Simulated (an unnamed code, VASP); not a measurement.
# The cost of calculations on Ca3MgSi2O8

The system is a periodic cell of composition Ca3MgSi2O8. A run at the r²SCAN level (28 atoms, 5×5×2 k mesh) needed 5.2 min in VASP, on one NVIDIA H100 GPU and 4 MPI ranks on an AMD EPYC 7R13 (Zen 3).

Cell: 28 atoms, space group C2/c, edges of 5.373, 5.373 and 13.290 Å, angles of 91.8°, 91.8° and 59.2°, 11.76 Å³ per atom. Single point with forces, stress and field gradients, run with VASP 6.6.1. Settings: plane waves to 580 eV with PAW (Ca_sv, Mg, O, Si); a 5×5×2 k mesh; no spin polarisation. r²SCAN took 5.2 min on one NVIDIA H100 GPU and 4 MPI ranks on an AMD EPYC 7R13 (Zen 3). Result: gap 5.78 eV, pressure −1.2 GPa, largest force 0.447 eV/Å.

The time of r²SCAN includes a first step with PBE, which took 2.6 min. A busy host probably lengthened the run of r²SCAN.

Starting cell: 28 atoms, space group C2/c, edges of 5.373, 5.373 and 13.290 Å, angles of 91.8°, 91.8° and 59.2°, 11.76 Å³ per atom. Relaxation of the atoms, computed with the unnamed code. Further output: populations and field gradients. Settings: plane waves to 420 eV with PAW; a 5×5×2 k mesh; no spin polarisation; PBE. Result: gap 5.08 eV.

Each step of the r²SCAN run was launched with `mpirun -np 4 vasp_std > vasp.out`.

Each time is the wall time of a single run on a host shared with other jobs, which makes it rough. Other jobs may have used the GPU too. Gaps are read on the k mesh, which can miss the band edges. Results belong to these settings; their convergence is not shown here.
